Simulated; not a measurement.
# What PBE and HSE06 cost for InSn7O15

The system is a supercell of composition InSn7O15 with a charge of −1 per cell. A run at the HSE06 level (23 atoms, 1×1×1 shifted k mesh) finished in 22 s, on 8 threads of an Arm Neoverse V1, building on an earlier run. Every run below took under a minute.

Cell: 23 atoms, edges of 6.827, 6.827 and 6.476 Å, angles of 90°, 13.12 Å³ per atom. Single points with forces, run with an electronic-structure code. Settings: a 1×1×1 shifted k mesh; no spin polarisation. Each one ran with 8 threads of an Arm Neoverse V1.

| Method | Basis | Gap (eV) | Largest force (eV/Å) | Wall time | Notes |
| --- | --- | --- | --- | --- | --- |
| PBE | PAW (an earlier set), 550 eV | 1.91 | 0.034 | 3.8 s |  |
| r²SCAN | PAW (an earlier set), 500 eV | 2.22 | 0.164 | 5.2 s |  |
| HSE06 | PAW (an earlier set), 420 eV | 2.91 | 0.274 | 22 s | started from an earlier run; also populations and analysis of states |

No ratio to PBE is drawn for r²SCAN or HSE06, since the runs differ in settings. At one k point in this cell, the results of HSE06 may be off.

The HSE06 run was launched with `dft run input.yaml --threads 8 --pin off --max-ram 19783MiB --backend cpu --events-out ev --progress --plain --runs-dir out`.

Times are wall-clock times, each measured once on a shared host, where other jobs can slow it. The times of the program are those of a development build of December 2026. Gaps lie between the cell's highest filled and lowest empty level on the k mesh. The 1×1×1 mesh is coarse, and a denser one would cost more. The results hold for the settings shown, and need not be converged.
